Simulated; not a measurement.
# What PBE and CCSDT(Q) cost for VF2

VF2 has 3 atoms, and is taken here as neutral and with spin multiplicity 2. A run at the CCSDT(Q)/def2-SVP level (59 basis functions) took 30 s, on one NVIDIA H100 GPU and 2 threads of an AMD EPYC 7R13 (Zen 3). Every run below took under five minutes.

Neighbour distances: V–F 1.76 Å. Single points, run with an electronic-structure code. Settings: def2-SVP (59 functions).

| Method | Energy (hartree) | Correlation energy (hartree) | Wall time | Hardware | Notes |
| --- | --- | --- | --- | --- | --- |
| PBE | −1143.04647 | – | 26 s | 1 thread, AMD EPYC 7R13 (Zen 3) | unrestricted |
| B97M-V | −1143.14649 | – | 2.0 min | 1 thread, AMD EPYC 7R13 (Zen 3) | unrestricted |
| r²SCAN | −1143.35415 | – | 42 s | 1 thread, AMD EPYC 7R13 (Zen 3) | unrestricted; also forces |
| HF | −1141.56417 | – | 12 s | 1 thread, AMD EPYC 7R13 (Zen 3) | unrestricted |
| B3LYP | −1143.47797 | – | 14 s | 1 thread, AMD EPYC 7R13 (Zen 3) | unrestricted |
| PBE0 | −1143.05854 | – | 14 s | 1 thread, AMD EPYC 7R13 (Zen 3) | unrestricted; also forces |
| ωB97M-V | −1143.34066 | – | 61 s | 1 thread, AMD EPYC 7R13 (Zen 3) | unrestricted; also forces |
| B2PLYP | −1143.04320 | – | 21 s | 1 thread, AMD EPYC 7R13 (Zen 3) | 11 frozen orbitals; unrestricted |
| RPA@PBE | −1142.21469 | −0.74708 | 31 s | 1 thread, AMD EPYC 7R13 (Zen 3) | 11 frozen orbitals; unrestricted |
| CCSD(T) | −1142.00527 | −0.47813 | 2.6 min | 1 thread, AMD EPYC 7R13 (Zen 3) | 11 frozen orbitals; restricted open-shell; also forces |
| CCSDT(Q) | −1142.00896 | −0.48181 | 30 s | 1 × NVIDIA H100 + 2 threads, AMD EPYC 7R13 (Zen 3) | 11 frozen orbitals; restricted open-shell |

No ratio to PBE is drawn for the higher levels, because of different hardware or settings or searches for a lower state. ⟨S²⟩ of the unrestricted determinant reaches 1.76, against 0.75 for a pure spin state. CCSDT(Q) lies 3.69 millihartree below CCSD(T). A busy host probably lengthened the run of CCSDT(Q).

The CCSDT(Q) run was launched with `dft run in.yaml --threads 2 --pin off --events-out ev --progress --plain --max-ram 16896MiB --backend cuda --devices 0, --max-vram 18GiB`.

Each time is the wall time of a single run on a host shared with other jobs, which makes it rough. Other jobs may have used the GPU too. The times of the program are those of a development build of December 2026. Unless noted, its times include a search for a lower state from other starts. The results hold for the settings shown, and need not be converged.
